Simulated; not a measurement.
# GeNH3S: results and run times by method

GeNH3S has 6 atoms, and is taken here with a charge of +1 and with spin multiplicity 2. A run at the CCSD(T)/def2-TZVPP level (163 basis functions) finished in 69 s, on 4 threads of an Arm Neoverse V2. Every run below took under five minutes.

Neighbour distances: Ge–S 2.25 Å, Ge–N 1.82 Å, S–H 1.34 Å, N–H 1.01 Å. Single points, run with an electronic-structure code. Settings: unrestricted. Each run used 4 threads of an Arm Neoverse V2.

| Method | Basis | Energy (hartree) | Correlation energy (hartree) | Wall time | Notes |
| --- | --- | --- | --- | --- | --- |
| PBE-D4 | def2-TZVPP (163 functions) | −2530.96430 | – | 4.6 s |  |
| r²SCAN-D4 | def2-TZVPP (163 functions) | −2531.43873 | – | 13 s |  |
| B3LYP-D4 | def2-TZVPP (163 functions) | −2531.57802 | – | 11 s |  |
| PBE0-D4 | def2-TZVPP (163 functions) | −2531.04253 | – | 7.0 s |  |
| ωB97M-V | def2-TZVPP (163 functions) | −2531.34234 | – | 19 s |  |
| B2PLYP | def2-TZVPP (163 functions) | −2530.96662 | – | 13 s | 15 frozen orbitals |
| MP2 | def2-QZVPP (306 functions) | −2529.81463 | −0.88465 | 45 s | 15 frozen orbitals |
| CCSD(T) | def2-TZVPP (163 functions) | −2529.52290 | −0.64857 | 69 s | 15 frozen orbitals |

No ratio to PBE-D4/def2-TZVPP is drawn for the higher levels, because of different settings or searches for a lower state.

The CCSD(T)/def2-TZVPP run was launched with `dft run in.yaml --threads 4 --pin off --events-out ev --progress --plain --max-ram 10444MiB`.

Times are wall-clock times, each measured once on a host shared with other jobs, which makes it rough. The times of the program are those of a development build of December 2026. Unless noted, its times include a search for a lower state from other starts. Results belong to these settings; their convergence is not shown here.
